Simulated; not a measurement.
# The cost of calculations on Al6N6

Al6N6 has 12 atoms, and is taken here as neutral and with spin multiplicity 1. A run at the PBE0-D4/def2-TZVP level (408 basis functions) finished in 29 s, on 4 threads of an Arm Neoverse V2, building on an earlier run. Every run below took under a minute.

Neighbour distances: Al–Al 2.59 to 2.95 Å, Al–N 1.88 to 1.95 Å, N–N 1.38 to 1.53 Å. Single points, computed with an electronic-structure code. Settings: def2-TZVP (408 functions); no search from other starts; started from an earlier run. Each run used 4 threads of an Arm Neoverse V2.

| Method | Energy (hartree) | HOMO–LUMO gap (eV) | Dipole (D) | Wall time | Notes |
| --- | --- | --- | --- | --- | --- |
| PBE-D4 | −1782.22378 | 0.60 | 1.63 | 13 s | also forces |
| r²SCAN-D4 | −1783.02907 | 0.82 | – | 25 s |  |
| PBE0-D4 | −1782.29034 | 1.93 | – | 29 s |  |

No ratio to PBE-D4 is drawn for r²SCAN-D4 or PBE0-D4, since the runs differ in settings.

The PBE0-D4 run was launched with `dft run in.yaml --threads 4 --pin off --events-out ev --progress --plain --max-ram 6963MiB`.

Each time is the wall time of a single run on a host shared with other jobs, which makes it rough. The times of the program are those of a development build of December 2026. Results belong to these settings; their convergence is not shown here.
